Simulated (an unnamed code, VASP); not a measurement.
# How long does HSE06 take for MgPr?

The system is a crystal of composition MgPr. A run at the HSE06 level (4 atoms, 4×3×3 k mesh) needed 23 min in VASP, with 4 MPI ranks on an AMD EPYC 7R13 (Zen 3).

Cell: 4 atoms, space group Pm-3m, edges of 3.880, 5.487 and 5.487 Å, angles of 90°, 29.21 Å³ per atom. Single point with populations and fields on a grid, computed with VASP 6.6.1. Settings: plane waves to 520 eV with PAW (Mg, Pr); a 4×3×3 k mesh; spin-polarised. HSE06 took 23 min with 4 MPI ranks on an AMD EPYC 7R13 (Zen 3). Result: no gap, pressure 0.7 GPa, net moment 5.53 μB.

The time of HSE06 includes a first step with PBE, which took 45 s.

Starting cell: 2 atoms, space group Pm-3m, edges of 3.918 Å, angles of 90°, 30.08 Å³ per atom. Relaxation of cell and atoms, run with the unnamed code. Settings: plane waves to 660 eV with PAW (another set); a 14×14×14 k mesh; no spin polarisation; PBE. Result: relaxed volume 29.83 Å³/atom, no gap.

Each step of the HSE06 run was launched with `mpirun -np 4 vasp_std > vasp.out`.

Times are wall-clock times, each measured once on a shared host, where other jobs can slow it. The unnamed code was a development build of December 2026. Some runs may not have reached the lowest state. Results belong to these settings; their convergence is not shown here.
